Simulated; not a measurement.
# What HF and r²SCAN cost for CHAlBBrCl

CHAlBBrCl has 6 atoms, and is taken here as neutral and with spin multiplicity 2. A run at the r²SCAN-D4/def2-SVP level (101 basis functions) finished in 4.2 s, on 2 threads of an Intel Xeon at 2.7 GHz. Every run below took under ten seconds.

Neighbour distances include: Al–Br 2.27 Å, Al–Cl 2.22 Å, B–Cl 1.90 Å, Al–C 1.89 Å. Single points, computed with an electronic-structure code. Settings: unrestricted. Each one ran with 2 threads of an Intel Xeon at 2.7 GHz.

| Method | Basis | Energy (hartree) | Wall time | Notes |
| --- | --- | --- | --- | --- |
| r²SCAN-D4 | def2-SVP (101 functions) | −3339.65686 | 4.2 s | no search from other starts |
| HF | STO-3G (47 functions) | −3300.63012 | 0.98 s |  |

No ratio is drawn from the two times, since the runs differ in settings. ⟨S²⟩ of the unrestricted determinant reaches 1.04, against 0.75 for a pure spin state.

The r²SCAN-D4/def2-SVP run was launched with `dft run input.yaml --threads 2 --pin off --max-ram 4350MiB --events-out events.jsonl --progress --plain --runs-dir runs`.

Each time is the wall time of a single run on a host shared with other jobs, which makes it rough. The times of the program are those of a development build of December 2026. Unless noted, its times include a search for a lower state from other starts. Results belong to these settings; their convergence is not shown here.
